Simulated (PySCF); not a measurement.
How long does B3LYP take for C6H5F3O?

C6H5F3O (SMILES FCc1ccc(C(F)F)o1) has 15 atoms, and is taken here as neutral and with spin multiplicity 1. A run at the B3LYP/def2-SVP level (165 basis functions) took 11 s in PySCF, on 1 thread of an Arm Neoverse V1.

Neighbour distances: C–F 1.36 to 1.37 Å, C–O 1.35 to 1.36 Å, C–C 1.36 to 1.49 Å, C–H 1.07 to 1.10 Å. NMR calculation with field gradients and fields on a grid, computed with PySCF 2.14.0 (with in-house routines). Settings: pcSseg-1 (195 functions); density fitting; continuum solvent, methanol. ωB97X-D took 45 s on 1 thread of an Arm Neoverse V1. Result: mean C shielding 61.2 ppm, mean H shielding 25.04 ppm, HOMO–LUMO gap 10.07 eV.

The geometry is the same as above. Single point, run with PySCF 2.14.0 (with in-house routines). Settings: def2-SVP (165 functions); density fitting; continuum solvent, methanol. B3LYP took 11 s on 1 thread of an Arm Neoverse V1. Result: energy −605.91134 hartree, HOMO–LUMO gap 6.10 eV, dipole 2.05 D.

Each time is the wall time of a single run on a shared host, where other jobs can slow it. The results hold for the settings shown, and need not be converged.
